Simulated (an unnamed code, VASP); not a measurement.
What r²SCAN cost for KH5Te

The system is a crystal of composition KH5Te. A relaxation of cell and atoms at the r²SCAN+rVV10 level (7 atoms, 6×6×6 k mesh) finished in 58 min in VASP, with 1 MPI rank on an AMD EPYC (Zen 5).

Starting cell: 7 atoms, space group Immm, edges of 6.046 Å, angles of 141.6°, 111.3° and 81.6°, 17.76 Å³ per atom. Relaxation of cell and atoms, run with VASP 6.6.1. Settings: plane waves to 550 eV with PAW (H, K_sv, Te); a 6×6×6 k mesh; no spin polarisation. r²SCAN+rVV10 took 58 min with 1 MPI rank on an AMD EPYC (Zen 5). Result: relaxed volume 17.66 Å³/atom, no gap.

The time of r²SCAN+rVV10 includes a first relaxation with PBE, which took 11 min.

Starting cell: 7 atoms, space group Immm, edges of 5.842 Å, angles of 139.3°, 106.4° and 87.7°, 17.13 Å³ per atom. Relaxation of cell and atoms, run with the unnamed code. Settings: plane waves to 420 eV with PAW; a 6×6×6 k mesh; no spin polarisation. PBEsol result: relaxed volume 17.76 Å³/atom, no gap.

Each step of the r²SCAN+rVV10 run was launched with:
    mpirun -np 1 vasp_std > vasp.out

Each time is the wall time of a single run on a shared host, where other jobs can slow it. The results hold for the settings shown, and need not be converged.
